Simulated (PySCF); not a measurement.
# What BLYP and ωB97X-D cost for C7H10F2O4

C7H10F2O4 (SMILES CCOC(=O)C(F)(F)C(=O)OCC) has 23 atoms, and is taken here as neutral and with spin multiplicity 1. An NMR calculation at the ωB97X-D/6-31G* level (202 basis functions) took 60 s in PySCF, on 1 thread of an Arm Neoverse V1. Every run below took under five minutes.

Neighbour distances: C–F 1.34 Å, C–O 1.20 to 1.44 Å, C–C 1.52 to 1.56 Å, C–H 1.09 to 1.10 Å. NMR calculation, computed with PySCF 2.14.0 (with in-house routines). Settings: 6-31G* (202 functions); density fitting. ωB97X-D took 60 s on 1 thread of an Arm Neoverse V1. Result: mean C shielding 114.1 ppm, mean H shielding 29.85 ppm, HOMO–LUMO gap 10.96 eV.

The geometry is the same as above. Single point, run with PySCF 2.14.0 (with in-house routines). Settings: def2-SVP (232 functions); density fitting. BLYP took 50 s on 1 thread of an Arm Neoverse V1. Result: energy −772.57485 hartree, HOMO–LUMO gap 4.49 eV, dipole 1.90 D.

Times are wall-clock times, each measured once on a shared host, where other jobs can slow it. Results belong to these settings; their convergence is not shown here.
